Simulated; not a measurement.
How long does CCSD(T) take for CH4BFOSi?

CH4BFOSi (SMILES O=CB(F)[SiH3]) has 9 atoms, and is taken here as neutral and with spin multiplicity 1. A run at the CCSD(T)/def2-TZVPP level (222 basis functions) finished in 2.4 min, on 2 threads of an Intel Xeon at 2.7 GHz. Every run below took under five minutes.

Neighbour distances include: B–Si 2.04 Å, C–O 1.21 Å, B–F 1.32 Å, B–C 1.61 Å. Single points, computed with an electronic-structure code. Each run used 2 threads of an Intel Xeon at 2.7 GHz.

Method      Basis                       Energy (hartree)  Correlation energy (hartree)  HOMO–LUMO gap (eV)  Dipole (D)  Wall time  Notes
LDA         def2-TZVPP (222 functions)  −527.04277        –                             1.60                –           2.5 s
BLYP-D4     def2-TZVPP (222 functions)  −530.00493        –                             1.83                –           3.9 s
B97M-V      def2-TZVPP (222 functions)  −529.91498        –                             2.38                –           13 s
r²SCAN-D4   def2-TZVPP (222 functions)  −529.89027        –                             2.19                1.37        8.1 s      also forces
HSE06-D4    def2-TZVPP (222 functions)  −529.63936        –                             3.51                –           6.0 s
PBE0-D4     def2-TZVPP (222 functions)  −529.65776        –                             4.30                –           6.0 s
r²SCANh-D4  def2-TZVPP (222 functions)  −529.87524        –                             3.15                –           7.0 s
B2PLYP      def2-TZVPP (222 functions)  −529.75691        –                             –                   –           12 s       9 frozen orbitals
MP2         def2-QZVPP (418 functions)  −529.17681        −0.91354                      –                   –           46 s       9 frozen orbitals
RPA@PBE     def2-TZVPP (222 functions)  −529.56352        −1.38443                      –                   –           10 s       9 frozen orbitals
CCSD(T)     def2-TZVPP (222 functions)  −529.15956        −0.91574                      –                   –           2.4 min    9 frozen orbitals

At the same numerical settings on the same kind of machine, B2PLYP/def2-TZVPP took about 4.6 times as long as LDA/def2-TZVPP, RPA@PBE/def2-TZVPP about 4.0 times and CCSD(T)/def2-TZVPP about 57 times. No ratio to LDA/def2-TZVPP is drawn for r²SCAN-D4/def2-TZVPP or MP2/def2-QZVPP, since the runs differ in settings.

The CCSD(T)/def2-TZVPP run was launched with:
    dft run in.yaml --threads 2 --pin off --events-out ev --progress --plain --max-ram 4352MiB

Times are wall-clock times, each measured once on a host shared with other jobs, which makes it rough. The program was a development build of December 2026, and later builds may differ in speed. Unless noted, its times include a search for a lower state from other starts. The results hold for the settings shown, and need not be converged.
